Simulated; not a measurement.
# Timings for C18H8N6S8: PBE, PBE0 and more

C18H8N6S8 has 40 atoms, and is taken here with a charge of +1 and with spin multiplicity 2. A run at the PBE0-D4/def2-SVP level (520 basis functions) finished in 13 s, on one NVIDIA H100 GPU and 2 threads of an AMD EPYC 7R13 (Zen 3). Every run below took under a minute.

Neighbour distances include: C–S 1.74 to 1.78 Å, C–N 1.32 to 1.36 Å, C–C 1.39 to 1.44 Å, S–H 1.36 Å. Single points, computed with an electronic-structure code. Settings: def2-SVP (520 functions); density fitting. Each run used one NVIDIA H100 GPU and 2 threads of an AMD EPYC 7R13 (Zen 3).

| Method | Energy (hartree) | Wall time | Notes |
| --- | --- | --- | --- |
| PBE-D4 | −4200.37213 | 8.0 s | unrestricted; no search from other starts; started from an earlier run |
| B97M-V | −4201.97928 | 46 s | restricted open-shell |
| PBE0-D4 | −4200.59298 | 13 s | unrestricted; no search from other starts |

No ratio to PBE-D4 is drawn for B97M-V or PBE0-D4, since the runs differ in settings.

The PBE0-D4 run was launched with `dft run in.yaml --threads 2 --pin off --events-out ev --progress --plain --max-ram 32768MiB --backend cuda --devices 0, --max-vram 18GiB`.

Each time is the wall time of a single run on a host shared with other jobs, which makes it rough. Other jobs may have used the GPU too. The times of the program are those of a development build of December 2026. Unless noted, its times include a search for a lower state from other starts. Results belong to these settings; their convergence is not shown here.
